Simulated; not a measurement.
# The cost of calculations on La4O6

La4O6 has 10 atoms, and is taken here with a charge of −1 and with spin multiplicity 2. A run at the PBE0-D4/def2-TZVP level (346 basis functions) finished in 65 s, on 4 threads of an Arm Neoverse V1.

Neighbour distances: La–La 3.34 to 4.70 Å, La–O 2.17 to 2.54 Å. Single points, computed with an electronic-structure code. Settings: def2-TZVP (346 functions); unrestricted; no search from other starts; core potential. Each one ran with 4 threads of an Arm Neoverse V1.

| Method | Energy (hartree) | Wall time | Notes |
| --- | --- | --- | --- |
| PBE-D4 | −578.18327 | 28 s | started from an earlier run |
| r²SCAN-D4 | −578.39484 | 63 s | started from an earlier run |
| PBE0-D4 | −578.03616 | 65 s |  |

No ratio to PBE-D4 is drawn for r²SCAN-D4 or PBE0-D4, because of different settings or a start from an earlier run. The highest filled level lies above zero in at least one run, where the extra charge is then held only by the finite basis.

The PBE0-D4 run was launched with `dft run in.yaml --threads 4 --pin off --events-out ev --progress --plain --max-ram 6963MiB`.

Each time is the wall time of a single run on a shared host, where other jobs can slow it. The times of the program are those of a development build of December 2026. The results hold for the settings shown, and need not be converged.
